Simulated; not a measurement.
# Timings for C4H7BCl2: r²SCAN, CCSD(T) and more

C4H7BCl2 (SMILES ClB(Cl)CC1CC1) has 14 atoms, and is taken here as neutral and with spin multiplicity 1. A run at the CCSD(T)/def2-SVP level (141 basis functions) needed 19 s, on 4 threads of an Arm Neoverse V2.

Neighbour distances: B–Cl 1.76 Å, C–C 1.50 to 1.51 Å, B–C 1.56 Å, C–H 1.09 to 1.11 Å. Single points, computed with an electronic-structure code. Each one ran with 4 threads of an Arm Neoverse V2.
- MP2 (def2-TZVPP, 337 functions; 15 frozen orbitals): 7.2 s; energy −1100.53013 hartree, correlation energy −1.15015 hartree
- CCSD(T) (def2-SVP, 141 functions; 15 frozen orbitals): 19 s; energy −1099.88178 hartree, correlation energy −1.00405 hartree

No ratio is drawn from the two times, since the runs differ in settings.

Another geometry was used too. Neighbour distances: B–Cl 1.71 to 1.72 Å, C–C 1.50 to 1.52 Å, B–C 1.59 Å, C–H 1.08 to 1.10 Å. Single point, run with an electronic-structure code. Settings: def2-SVP (141 functions); no search from other starts. r²SCAN-D4 took 1.6 s on 4 threads of an Arm Neoverse V2. Result: energy −1101.36424 hartree.

The CCSD(T)/def2-SVP run was launched with `dft run input.yaml --threads 4 --pin off --max-ram 7830MiB --events-out events.jsonl --progress --plain --runs-dir runs`.

Times are wall-clock times, each measured once on a shared host, where other jobs can slow it. The program was a development build of December 2026, and later builds may differ in speed. Unless noted, its times include a search for a lower state from other starts. Results belong to these settings; their convergence is not shown here.
